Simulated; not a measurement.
# What PBE and B2PLYP cost for C5H4BF3N

C5H4BF3N (SMILES F[B-](F)(F)c1cccnc1) has 14 atoms, and is taken here with a charge of −1 and with spin multiplicity 1. A run at the B2PLYP/def2-TZVPPD level took 22 s, on 8 threads of an Arm Neoverse V2. Every run below took under a minute.

Neighbour distances include: B–F 1.41 Å, C–N 1.33 Å, C–C 1.38 to 1.40 Å, B–C 1.63 Å. Single points, computed with an electronic-structure code. Settings: def2-TZVPPD. Each run used 8 threads of an Arm Neoverse V2.

| Method | Energy (hartree) | Wall time | Notes |
| --- | --- | --- | --- |
| LDA | −568.19826 | 2.8 s |  |
| PBE-D4 | −571.94572 | 4.8 s |  |
| r²SCAN-D4 | −572.29137 | 9.5 s |  |
| B3LYP-D4 | −572.59776 | 6.6 s |  |
| PBE0-D4 | −571.96332 | 6.6 s |  |
| ωB97M-V | −572.40248 | 20 s |  |
| B2PLYP | −572.18280 | 22 s | 10 frozen orbitals |

On like hardware and at like settings, r²SCAN-D4 took about 2.0 times as long as PBE-D4, ωB97M-V about 4.3 times and B2PLYP about 4.5 times.

The B2PLYP run was launched with `dft run input.yaml --threads 8 --pin off --max-ram 22528MiB --backend cpu --events-out ev --progress --plain --runs-dir out`.

Each time is the wall time of a single run on a host shared with other jobs, which makes it rough. The program was a development build of December 2026, and later builds may differ in speed. Unless noted, its times include a search for a lower state from other starts. Results belong to these settings; their convergence is not shown here.
